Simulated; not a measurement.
# What HF and r²SCAN cost for C2H8BSi

C2H8BSi has 12 atoms, and is taken here as neutral and with spin multiplicity 2. A run at the r²SCAN-D4/def2-SVP level (100 basis functions) took 3.3 s, on 2 threads of an Arm Neoverse V2. Every run below took under ten seconds.

Neighbour distances include: Si–C 1.89 Å, B–Si 2.21 Å, B–C 1.57 to 1.59 Å, Si–H 1.46 Å. Single points, run with an electronic-structure code. Settings: unrestricted. Each run used 2 threads of an Arm Neoverse V2.

| Method | Basis | Energy (hartree) | Wall time | Notes |
| --- | --- | --- | --- | --- |
| r²SCAN-D4 | def2-SVP (100 functions) | −395.04883 | 3.3 s | no search from other starts |
| HF | STO-3G (32 functions) | −389.39225 | 0.16 s |  |

No ratio is drawn from the two times, since the runs differ in settings.

The r²SCAN-D4/def2-SVP run was launched with `dft run input.yaml --threads 2 --pin off --max-ram 4350MiB --events-out events.jsonl --progress --plain --runs-dir runs`.

Times are wall-clock times, each measured once on a shared host, where other jobs can slow it. The program was a development build of December 2026, and later builds may differ in speed. Unless noted, its times include a search for a lower state from other starts. Results belong to these settings; their convergence is not shown here.
